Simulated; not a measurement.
# C5H5B2N: results and run times by method

C5H5B2N (SMILES BC1=C(C#N)C=CB1) has 13 atoms, and is taken here as neutral and with spin multiplicity 1. A run at the r²SCAN-D4/def2-SVP level (137 basis functions) finished in 6.6 s, on 2 threads of an AMD EPYC (Zen 3).

Neighbour distances include: C–N 1.15 Å, C–C 1.34 to 1.49 Å, B–C 1.52 to 1.60 Å, C–H 1.08 Å. Single points, run with an electronic-structure code. Each run used 2 threads of an AMD EPYC (Zen 3).
- r²SCAN-D4 (def2-SVP, 137 functions; no search from other starts): 6.6 s; energy −297.48028 hartree, HOMO–LUMO gap 1.85 eV
- HF (STO-3G, 45 functions): 1.3 s; energy −292.31619 hartree

No cost ratio is given, since the runs differ in settings.

The r²SCAN-D4/def2-SVP run was launched with `dft run input.yaml --threads 2 --pin off --max-ram 5220MiB --events-out events.jsonl --progress --plain --runs-dir runs`.

Each time is the wall time of a single run on a shared host, where other jobs can slow it. The program was a development build of December 2026, and later builds may differ in speed. Unless noted, its times include a search for a lower state from other starts. The results hold for the settings shown, and need not be converged.
